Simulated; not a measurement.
Timings for Si61N2: PBE and r²SCAN

The system is a supercell of composition Si61N2. A relaxation of the atoms at the r²SCAN level (63 atoms, 2×2×2 shifted k mesh) finished in 6.1 min, on 8 threads of an Arm Neoverse V2.

Starting cell: 63 atoms, edges of 10.888 Å, angles of 90°, 20.49 Å³ per atom. Relaxation of the atoms, run with an electronic-structure code. Settings: plane waves to 500 eV with PAW; a 2×2×2 shifted k mesh; no spin polarisation. r²SCAN took 6.1 min on 8 threads of an Arm Neoverse V2. Result: gap 0.63 eV.

Another structure of this composition, at the start: 63 atoms, edges of 10.939 Å, angles of 90°, 20.78 Å³ per atom. Relaxation of the atoms, run with an electronic-structure code. Settings: plane waves to 420 eV with PAW; a 2×2×2 shifted k mesh; no spin polarisation. PBE took 4.1 min on 8 threads of an Arm Neoverse V2. Result: gap 0.49 eV.

The r²SCAN run was launched with:
    dft run input.yaml --threads 8 --pin off --max-ram 20480MiB --backend cpu --events-out ev --progress --plain --runs-dir out

Times are wall-clock times, each measured once on a host shared with other jobs, which makes it rough. The times of the program are those of a development build of December 2026. Gaps lie between the cell's highest filled and lowest empty level on the k mesh. Results belong to these settings; their convergence is not shown here.
